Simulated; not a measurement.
# The cost of calculations on C3H3BrF2

C3H3BrF2 (SMILES FC(F)C=CBr) has 9 atoms, and is taken here as neutral and with spin multiplicity 1. A run at the CCSD(T)/def2-SVP level (117 basis functions) finished in 20 s, on 2 threads of an Intel Xeon. Every run below took under a minute.

Neighbour distances: C–Br 1.90 Å, C–F 1.36 Å, C–C 1.33 to 1.50 Å, C–H 1.09 to 1.10 Å. Single points, run with an electronic-structure code. Each one ran with 2 threads of an Intel Xeon.
- MP2 (def2-TZVPP, 245 functions; 14 frozen orbitals): 11 s; energy −2887.99965 hartree, correlation energy −1.25197 hartree
- CCSD(T) (def2-SVP, 117 functions; 14 frozen orbitals): 20 s; energy −2887.10002 hartree, correlation energy −1.04982 hartree

No ratio is drawn from the two times, since the runs differ in settings.

Another geometry was used too. Neighbour distances: C–Br 1.88 Å, C–F 1.36 Å, C–C 1.32 to 1.50 Å, C–H 1.08 to 1.10 Å. Single point, computed with an electronic-structure code. Settings: def2-SVP (117 functions); no search from other starts. r²SCAN-D4 took 2.0 s on 2 threads of an Intel Xeon. Result: energy −2889.22241 hartree.

The CCSD(T)/def2-SVP run was launched with `dft run input.yaml --threads 2 --pin off --max-ram 4350MiB --events-out events.jsonl --progress --plain --runs-dir runs`.

Times are wall-clock times, each measured once on a shared host, where other jobs can slow it. The program was a development build of December 2026, and later builds may differ in speed. Unless noted, its times include a search for a lower state from other starts. Results belong to these settings; their convergence is not shown here.
